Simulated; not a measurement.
# What r²SCAN and CCSD(T) cost for CH10OSi3

CH10OSi3 (SMILES C[SiH]([SiH3])[SiH2]O) has 15 atoms, and is taken here as neutral and with spin multiplicity 1. A run at the CCSD(T)/def2-SVP level (132 basis functions) finished in 26 s, on 2 threads of an Intel Xeon at 2.5 GHz (Skylake/Cascade Lake). Every run below took under a minute.

Neighbour distances include: Si–Si 2.34 to 2.35 Å, Si–O 1.68 Å, Si–C 1.89 Å, Si–H 1.50 Å. Single points, computed with an electronic-structure code. Each one ran with 2 threads of an Intel Xeon at 2.5 GHz (Skylake/Cascade Lake).

| Method | Basis | Energy (hartree) | Correlation energy (hartree) | Wall time | Notes |
| --- | --- | --- | --- | --- | --- |
| MP2 | def2-TZVPP (328 functions) | −986.28095 | −0.79993 | 23 s | 17 frozen orbitals |
| CCSD(T) | def2-SVP (132 functions) | −985.76051 | −0.73315 | 26 s | 17 frozen orbitals |

No cost ratio is given, since the runs differ in settings.

Another geometry was used too. Neighbour distances include: Si–Si 2.31 to 2.33 Å, Si–O 1.63 Å, Si–C 1.91 Å, Si–H 1.47 to 1.48 Å. Single point, run with an electronic-structure code. Settings: def2-SVP (132 functions); no search from other starts. r²SCAN-D4 took 5.4 s on 2 threads of an Intel Xeon at 2.5 GHz (Skylake/Cascade Lake). Result: energy −987.34475 hartree, HOMO–LUMO gap 5.87 eV.

The CCSD(T)/def2-SVP run was launched with `dft run input.yaml --threads 2 --pin off --max-ram 5220MiB --events-out events.jsonl --progress --plain --runs-dir runs`.

Times are wall-clock times, each measured once on a shared host, where other jobs can slow it. The program was a development build of December 2026, and later builds may differ in speed. Unless noted, its times include a search for a lower state from other starts. Results belong to these settings; their convergence is not shown here.
